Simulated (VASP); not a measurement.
# DyCuSe2: results and run times by method

The system is a crystal of composition DyCuSe2. A run at the r²SCAN+U level (4 atoms, 5×5×3 k mesh) took 29 min in VASP, with 1 MPI rank on an Intel Xeon.

Cell: 4 atoms, space group P3m1, edges of 4.075, 4.075 and 6.388 Å, angles of 90°, 90° and 120°, 22.96 Å³ per atom. Single points with forces, stress and populations, computed with VASP 6.6.1. Settings: a 5×5×3 k mesh; spin-polarised.
- PBE+U (plane waves to 520 eV with PAW (Cu, Dy, Se); U = 8 eV on Dy): 7.1 min with 1 MPI rank on an Intel Xeon Platinum 8375C (Ice Lake); gap 1.02 eV, pressure 1.8 GPa, largest force 0.089 eV/Å, net moment 5.00 μB
- PBEsol+U (plane waves to 600 eV with PAW (Cu, Dy, Se); U = 2 eV on Dy; also fields on a grid): 8.8 min with 1 MPI rank on an Intel Xeon Platinum 8488C (Sapphire Rapids); no gap, pressure −1.4 GPa, largest force 0.153 eV/Å, net moment 4.92 μB
- r²SCAN+U (plane waves to 800 eV with PAW (Cu, Dy, Se); U = 1 eV on Dy): 29 min with 1 MPI rank on an Intel Xeon; no gap, pressure 0.8 GPa, largest force 0.148 eV/Å, net moment 4.92 μB

No ratio to PBE+U is drawn for r²SCAN+U, since the runs differ in hardware and settings. The time of r²SCAN+U includes a first step with PBE, which took 8.1 min. A busy host probably lengthened the run of PBE+U.

Each step of the r²SCAN+U run was launched with `mpirun -np 1 vasp_std > vasp.out`.

Times are wall-clock times, each measured once on a host shared with other jobs, which makes it rough. Gaps are read on the k mesh, which can miss the band edges. Some runs may not have reached the lowest state. The results hold for the settings shown, and need not be converged.
